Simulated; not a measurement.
# What PBE and PBE0 cost for In7As6H20

In7As6H20 has 33 atoms, and is taken here with a charge of −1 and with spin multiplicity 3, which need not be its ground state. A run at the PBE0-D4/def2-SVP level (474 basis functions) finished in 12 s, on one NVIDIA H100 GPU and 2 threads of an AMD EPYC 7R13 (Zen 3).

Neighbour distances: In–As 2.63 to 2.77 Å, In–H 1.75 to 1.77 Å, As–H 1.53 to 1.54 Å. Single points, run with an electronic-structure code. Settings: def2-SVP (474 functions); unrestricted; no search from other starts; density fitting; core potential. Hardware for each run: one NVIDIA H100 GPU and 2 threads of an AMD EPYC 7R13 (Zen 3).

| Method | Energy (hartree) | Wall time | Notes |
| --- | --- | --- | --- |
| PBE-D4 | −14754.69115 | 12 s | started from an earlier run |
| PBE0-D4 | −14755.09818 | 12 s |  |

No cost ratio is given, since the runs differ in settings. The highest filled level lies above zero in at least one run, where the extra charge is then held only by the finite basis.

The PBE0-D4 run was launched with `dft run in.yaml --threads 2 --pin off --events-out ev --progress --plain --max-ram 22528MiB --backend cuda --devices 0, --max-vram 18GiB`.

Each time is the wall time of a single run on a shared host, where other jobs can slow it. Other jobs may have used the GPU too. The times of the program are those of a development build of December 2026. Results belong to these settings; their convergence is not shown here.
